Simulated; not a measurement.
# C2H8BNS at 2 levels of theory: results, times and hardware

C2H8BNS (SMILES BC(C)(N)S) has 13 atoms, and is taken here as neutral and with spin multiplicity 1. A geometry optimisation at the r²SCANh-D4/def2-SVP level (114 basis functions) finished in 80 s, on 2 threads of an Intel Xeon 6975P-C (Granite Rapids).

Neighbour distances at the start include: C–S 1.85 Å, C–N 1.47 Å, C–C 1.57 Å, B–C 1.59 Å. Geometry optimisations, computed with an electronic-structure code. Settings: def2-SVP (114 functions).
- PBE-D4: 27 s on 4 threads of an Arm Neoverse V2; energy −558.20009 hartree, dipole 5.89 D
- r²SCANh-D4: 80 s on 2 threads of an Intel Xeon 6975P-C (Granite Rapids); energy −558.45374 hartree, dipole 6.25 D

No ratio is drawn from the two times, since the runs differ in hardware and settings.

The r²SCANh-D4 run was launched with `dft run input.yaml --threads 2 --pin off --max-ram 3072MiB --backend cpu --events-out ev --progress --plain --runs-dir out`.

Times are wall-clock times, each measured once on a shared host, where other jobs can slow it. The times of the program are those of a development build of December 2026. Unless noted, its times include a search for a lower state from other starts. Results belong to these settings; their convergence is not shown here.
